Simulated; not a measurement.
CH3ClGe at 10 levels of theory: results, times and hardware

CH3ClGe has 6 atoms, and is taken here as neutral and with spin multiplicity 1. A run at the RPA@PBE/def2-TZVP level (134 basis functions) needed 8.4 s, on 1 thread of an Arm Neoverse V1. Every run below took under a minute.

Neighbour distances: Ge–Cl 2.15 Å, Ge–C 1.76 Å, Ge–H 1.52 Å, C–H 1.09 Å. Single points, computed with an electronic-structure code. Settings: def2-TZVP (134 functions). Hardware for each run: 1 thread of an Arm Neoverse V1.

Method   Energy (hartree)  Correlation energy (hartree)  Wall time  Notes
PBE      −2576.56549       –                             3.3 s
SVWN5    −2572.11836       –                             1.9 s
r²SCAN   −2577.05863       –                             7.5 s
HF       −2574.48344       –                             1.8 s
B3LYP    −2577.18703       –                             4.8 s
PBE0-D4  −2576.66225       –                             4.8 s
ωB97M-V  −2576.95758       –                             16 s
B2PLYP   −2576.58410       –                             8.1 s      15 frozen orbitals
MP2      −2575.08175       −0.59828                      3.9 s      15 frozen orbitals
RPA@PBE  −2575.39787       −0.96389                      8.4 s      15 frozen orbitals

At the same numerical settings on the same kind of machine, ωB97M-V took about 4.9 times as long as PBE, B2PLYP about 2.4 times and MP2 about 1.2 times. No ratio to PBE is drawn for RPA@PBE, because of searches for a lower state.

The RPA@PBE run was launched with:
    dft run molecule.yaml --threads 1 --pin off --max-ram 3480MiB --events-out events.jsonl --progress --plain --runs-dir runs

Times are wall-clock times, each measured once on a host shared with other jobs, which makes it rough. The times of the program are those of a development build of December 2026. Unless noted, its times include a search for a lower state from other starts. Results belong to these settings; their convergence is not shown here.
